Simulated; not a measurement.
The cost of calculations on C2H19AlGe2OSi7

C2H19AlGe2OSi7 has 32 atoms, and is taken here as neutral and with spin multiplicity 1. A run at the MP2/def2-QZVPP level (1418 basis functions) finished in 59 s, on one NVIDIA H100 GPU and 11 threads of an AMD EPYC 7R13 (Zen 3).

Neighbour distances include: Ge–Ge 2.47 Å, Ge–Si 2.39 to 2.40 Å, Ge–O 1.78 Å, Si–Si 2.35 Å. Single points, computed with an electronic-structure code. Each one ran with one NVIDIA H100 GPU and 11 threads of an AMD EPYC 7R13 (Zen 3).

Method     Basis                        Energy (hartree)  Dipole (D)  Wall time  Notes
LDA        def2-TZVPP                   −6569.25683       0.87        24 s       also forces
PBE-D4     def2-TZVPP                   −6584.12081       0.93        14 s       also forces
B97M-V     def2-TZVPP                   −6584.73240       1.08        19 s       also forces
r²SCAN-D4  def2-TZVPP                   −6585.79651       0.85        13 s       also forces
B3LYP-D4   def2-TZVPP                   −6586.42264       0.80        21 s       also forces
PBE0-D4    def2-TZVPP                   −6584.47076       0.86        13 s       also forces
ωB97M-V    def2-TZVPP                   −6585.59366       0.76        28 s       also forces
PBE-QIDH   def2-TZVPP                   −6583.06108       –           17 s
MP2        def2-QZVPP (1418 functions)  −6579.97449       –           59 s
CCSD(T)    def2-SVP (284 functions)     −6577.53338       –           28 s

No ratio to PBE-D4/def2-TZVPP is drawn for the higher levels, because of different settings or a GPU on a shared host. A busy host probably lengthened the run of LDA/def2-TZVPP.

Each time is the wall time of a single run on a host shared with other jobs, which makes it rough. Other jobs may have used the GPU too. The times of the program are those of a development build of December 2026. Unless noted, its times include a search for a lower state from other starts. The results hold for the settings shown, and need not be converged.
